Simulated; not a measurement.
# The cost of calculations on Ba8Zr8HO24

The system is a supercell of composition Ba8Zr8HO24. A run at the HSE06 level (41 atoms, 1×1×1 shifted k mesh) finished in 20 s, on one NVIDIA GB200 GPU and 8 threads of an Arm Neoverse V2. Every run below took under a minute.

Cell: 41 atoms, edges of 8.362 Å, angles of 90°, 14.26 Å³ per atom. Single points with forces, populations and analysis of states, computed with an electronic-structure code. Settings: a 1×1×1 shifted k mesh; spin-polarised; symmetry off.
- PBE (plane waves to 420 eV with PAW): 14 s on one NVIDIA H100 GPU and 2 threads of an AMD EPYC 7R13 (Zen 3); gap 0.07 eV, largest force 0.282 eV/Å, net moment 1.00 μB
- r²SCAN (plane waves to 500 eV with PAW): 19 s on one NVIDIA H100 GPU and 2 threads of an AMD EPYC 7R13 (Zen 3); gap 0.11 eV, largest force 0.757 eV/Å, net moment 1.00 μB
- HSE06 (plane waves to 420 eV with PAW): 20 s on one NVIDIA GB200 GPU and 8 threads of an Arm Neoverse V2; gap 0.44 eV, largest force 0.923 eV/Å, net moment 1.00 μB

No ratio to PBE is drawn for r²SCAN or HSE06, since the runs differ in hardware or settings. From PBE to HSE06 the gap goes from 0.07 to 0.44 eV. At one k point in this cell, the results of HSE06 may be off.

The HSE06 run was launched with `dft run in.yaml --threads 8 --pin off --max-ram 118750MiB --runs-dir r --events-out ev --progress --plain --backend cuda --devices 0, --max-vram 170GiB`.

Each time is the wall time of a single run on a host shared with other jobs, which makes it rough. Other jobs may have used the GPU too. The times of the program are those of a development build of December 2026. With spin, its times can include a search for a lower state. Gaps lie between the cell's highest filled and lowest empty level on the k mesh. The 1×1×1 mesh is coarse, and a denser one would cost more. Results belong to these settings; their convergence is not shown here.
